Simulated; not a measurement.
# Timings for Ga20As20PH3: PBE, HSE06 and more

The system is a slab of composition Ga20As20PH3. A run at the HSE06-D3(BJ) level (44 atoms, 3×2×1 k mesh) needed 88 s, on one NVIDIA H100 GPU and 2 threads of an AMD EPYC 7R13 (Zen 3). Every run below took under five minutes.

Cell: 44 atoms, edges of 7.995, 11.306 and 23.495 Å, angles of 90°. Single points, run with an electronic-structure code. Settings: a 3×2×1 k mesh; no spin polarisation. Each one ran with one NVIDIA H100 GPU and 2 threads of an AMD EPYC 7R13 (Zen 3).

| Method | Basis | Gap (eV) | Largest force (eV/Å) | Wall time | Notes |
| --- | --- | --- | --- | --- | --- |
| PBE | PAW, 420 eV | 0.28 | 1.450 | 8.3 s | also forces |
| PBEsol | PAW, 420 eV | 0.24 | 1.471 | 5.0 s | also forces |
| r²SCAN | PAW, 500 eV | 0.51 | 1.582 | 9.6 s | also forces |
| HSE06-D3(BJ) | PAW, 420 eV | 0.89 | – | 88 s |  |

No ratio to PBE is drawn for r²SCAN or HSE06-D3(BJ), since the runs differ in settings. The gap is 0.61 eV wider with HSE06-D3(BJ) than with PBE. The forces show that the atoms are well away from equilibrium.

Each time is the wall time of a single run on a host shared with other jobs, which makes it rough. Other jobs may have used the GPU too. The times of the program are those of a development build of December 2026. Gaps lie between the cell's highest filled and lowest empty level on the k mesh. The results hold for the settings shown, and need not be converged.
